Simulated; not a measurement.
The cost of calculations on CH6GeS

CH6GeS has 9 atoms, and is taken here with a charge of +1 and with spin multiplicity 2. A run at the PBE0-D4/def2-TZVP level (152 basis functions) finished in 2.0 s, on 2 threads of an AMD EPYC 9R45 (Zen 5), building on an earlier run.

Neighbour distances: Ge–S 2.24 Å, C–S 1.84 Å, Ge–H 1.55 to 1.56 Å, C–H 1.11 Å. Single points, computed with an electronic-structure code. Settings: def2-TZVP (152 functions); unrestricted; no search from other starts; started from an earlier run. Each one ran with 2 threads of an AMD EPYC 9R45 (Zen 5).

Method     Energy (hartree)  Wall time
PBE-D4     −2516.07684       1.4 s
r²SCAN-D4  −2516.55892       2.8 s
LC-ωPBE    −2516.20684       1.9 s
PBE0-D4    −2516.17051       2.0 s
ωB97M-V    −2516.43736       5.5 s

No ratio to PBE-D4 is drawn for the higher levels, because of a start from an earlier run.

The PBE0-D4 run was launched with:
    dft run in.yaml --threads 2 --pin off --events-out ev --progress --plain --max-ram 4352MiB

Each time is the wall time of a single run on a shared host, where other jobs can slow it. The times of the program are those of a development build of December 2026. Results belong to these settings; their convergence is not shown here.
